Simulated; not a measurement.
# What PBE and PBE0 cost for CH8AlP

CH8AlP has 11 atoms, and is taken here as neutral and with spin multiplicity 1. A geometry optimisation at the PBE0-D4/6-31G* level (69 basis functions) finished in 38 s, on 1 thread of an Intel Xeon Platinum 8259CL (Cascade Lake). Every run below took under a minute.

Neighbour distances at the start: Al–C 1.97 Å, P–H 1.42 to 1.43 Å, Al–H 1.60 Å, C–H 1.10 Å. No bond of normal length joins CH5Al and PH3, which come within 2.24 Å. Geometry optimisation, computed with an electronic-structure code. Settings: 6-31G* (69 functions). PBE0-D4 took 38 s on 1 thread of an Intel Xeon Platinum 8259CL (Cascade Lake). Result: energy −626.32486 hartree, dipole 0.57 D.

Neighbour distances at the start: Al–C 1.97 Å, P–H 1.44 Å, Al–H 1.57 to 1.60 Å, C–H 1.11 Å. No bond of normal length joins CH5Al and PH3, which come within 1.87 Å. Geometry optimisation, computed with an electronic-structure code. Settings: def2-SVP (90 functions). PBE-D4 took 18 s on 2 threads of an Arm Neoverse V1. Result: energy −626.08061 hartree, dipole 1.20 D.

The PBE0-D4/6-31G* run was launched with `dft run input.yaml --threads 1 --pin off --max-ram 2048MiB --backend cpu --events-out ev --progress --plain --runs-dir out`.

Each time is the wall time of a single run on a host shared with other jobs, which makes it rough. The program was a development build of December 2026, and later builds may differ in speed. Unless noted, its times include a search for a lower state from other starts. Results belong to these settings; their convergence is not shown here.
